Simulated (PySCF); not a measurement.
Timings for C9H8: TPSS and PBE0

C9H8 (SMILES C#CC1=CCCC1C#C) has 17 atoms, and is taken here as neutral and with spin multiplicity 1. An NMR calculation at the PBE0/pcSseg-1 level (193 basis functions) took 42 s in PySCF, on 1 thread of an Arm Neoverse V1. Every run below took under a minute.

Neighbour distances: C–C 1.20 to 1.54 Å, C–H 1.05 to 1.10 Å. NMR calculation with field gradients and fields on a grid, computed with PySCF 2.14.0 (with in-house routines). Settings: pcSseg-1 (193 functions); density fitting. PBE0 took 42 s on 1 thread of an Arm Neoverse V1. Result: mean C shielding 104.6 ppm, mean H shielding 28.69 ppm, HOMO–LUMO gap 6.08 eV.

The geometry is the same as above. Single point, run with PySCF 2.14.0 (with in-house routines). Settings: def2-SVP (166 functions); density fitting. TPSS took 31 s on 1 thread of an Arm Neoverse V1. Result: energy −347.42645 hartree, HOMO–LUMO gap 4.30 eV, dipole 1.02 D.

Times are wall-clock times, each measured once on a shared host, where other jobs can slow it. The results hold for the settings shown, and need not be converged.
